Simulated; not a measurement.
# Si22N: results and run times by method

The system is a supercell of composition Si22N with a charge of +1 per cell. A run at the HSE06 level (23 atoms, 1×1×1 shifted k mesh) took 12 s, on one NVIDIA H100 GPU and 4 threads of an AMD EPYC 7R13 (Zen 3).

Cell: 23 atoms, edges of 7.683, 7.683 and 11.525 Å, angles of 60°, 20.92 Å³ per atom. Single point with forces, populations and analysis of states, computed with an electronic-structure code. Settings: plane waves to 420 eV with PAW; a 1×1×1 shifted k mesh; no spin polarisation; symmetry off. HSE06 took 12 s on one NVIDIA H100 GPU and 4 threads of an AMD EPYC 7R13 (Zen 3). Result: gap 1.57 eV, largest force 0.284 eV/Å.

At one k point in this cell, the results of HSE06 may be off.

Starting cell: 23 atoms, edges of 7.683, 7.683 and 11.525 Å, angles of 60°, 20.92 Å³ per atom. Its atoms' positions may differ from those above. Relaxation of the atoms, run with an electronic-structure code. Further output: populations. Settings: plane waves to 420 eV with PAW; a 1×1×1 shifted k mesh; no spin polarisation; symmetry off. PBEsol took 26 s on one NVIDIA H100 GPU and 4 threads of an AMD EPYC 7R13 (Zen 3). Result: gap 0.80 eV.

The HSE06 run was launched with `dft run in.yaml --threads 4 --pin off --max-ram 61750MiB --runs-dir r --events-out ev --progress --plain --backend cuda --devices 0, --max-vram 37GiB`.

Times are wall-clock times, each measured once on a host shared with other jobs, which makes it rough. Other jobs may have used the GPU too. The times of the program are those of a development build of December 2026. Gaps lie between the cell's highest filled and lowest empty level on the k mesh. The 1×1×1 mesh is coarse, and a denser one would cost more. Results belong to these settings; their convergence is not shown here.
